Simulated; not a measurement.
# Timings for YbNiAl2: PBE, r²SCAN and more

The system is a crystal of composition YbNiAl2. A relaxation of cell and atoms at the r²SCAN level (8 atoms, 8×8×6 k mesh) finished in 5.5 min, on 8 threads of an Intel Xeon 6975P-C (Granite Rapids).

Starting cell: 8 atoms, space group Cmcm, edges of 5.359, 5.359 and 6.847 Å, angles of 90°, 90° and 135.6°, 17.21 Å³ per atom. Relaxations of cell and atoms, run with an electronic-structure code. Settings: an 8×8×6 k mesh.
- PBE (plane waves to 420 eV with PAW; no spin polarisation; also fields on a grid): 63 s on 8 threads of an Arm Neoverse V2; relaxed volume 17.93 Å³/atom, no gap
- PBEsol (plane waves to 420 eV with PAW; no spin polarisation; also fields on a grid): 51 s on 8 threads of an Arm Neoverse V2; relaxed volume 17.15 Å³/atom, no gap
- r²SCAN (plane waves to 500 eV with PAW; spin-polarised; also populations): 5.5 min on 8 threads of an Intel Xeon 6975P-C (Granite Rapids); relaxed volume 17.59 Å³/atom, no gap, net moment 0.28 μB

No ratio to PBE is drawn for r²SCAN, since the runs differ in hardware and settings.

The r²SCAN run was launched with `dft run input.yaml --threads 8 --pin off --max-ram 14336MiB --backend cpu --events-out ev --progress --plain --runs-dir out`.

Each time is the wall time of a single run on a host shared with other jobs, which makes it rough. The program was a development build of December 2026, and later builds may differ in speed. With spin, its times can include a search for a lower state. Some runs may not have reached the lowest state. The results hold for the settings shown, and need not be converged.
